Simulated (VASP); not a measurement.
# Timings for LuNb: PBEsol and r²SCAN

The system is a crystal of composition LuNb. A run at the r²SCAN level (2 atoms, 13×13×13 k mesh) finished in 2.6 min in VASP, with 1 MPI rank on an Intel Xeon 6975P-C (Granite Rapids). Every run below took under five minutes.

Starting cell: 2 atoms, space group Pm-3m, edges of 3.610 Å, angles of 90°, 23.52 Å³ per atom. Relaxation of cell and atoms, computed with VASP 6.6.1. Settings: plane waves to 600 eV with PAW (Lu, Nb_sv); a 6×6×6 k mesh; no spin polarisation. PBEsol took 1.9 min with 1 MPI rank on an Intel Xeon Platinum 8488C (Sapphire Rapids). Result: relaxed volume 21.13 Å³/atom, no gap.

Another cell: 2 atoms, space group Pm-3m, edges of 3.531 Å, angles of 90°, 22.01 Å³ per atom. Single point with fields on a grid, run with VASP 6.6.1. Settings: plane waves to 520 eV with PAW (Lu, Nb_sv); a 13×13×13 k mesh; no spin polarisation. r²SCAN took 2.6 min with 1 MPI rank on an Intel Xeon 6975P-C (Granite Rapids). Result: no gap, pressure 0.3 GPa.

The time of r²SCAN includes a first step with PBE, which took 33 s.

Each step of the r²SCAN run was launched with `mpirun -np 1 vasp_std > vasp.out`.

Times are wall-clock times, each measured once on a shared host, where other jobs can slow it. The results hold for the settings shown, and need not be converged.
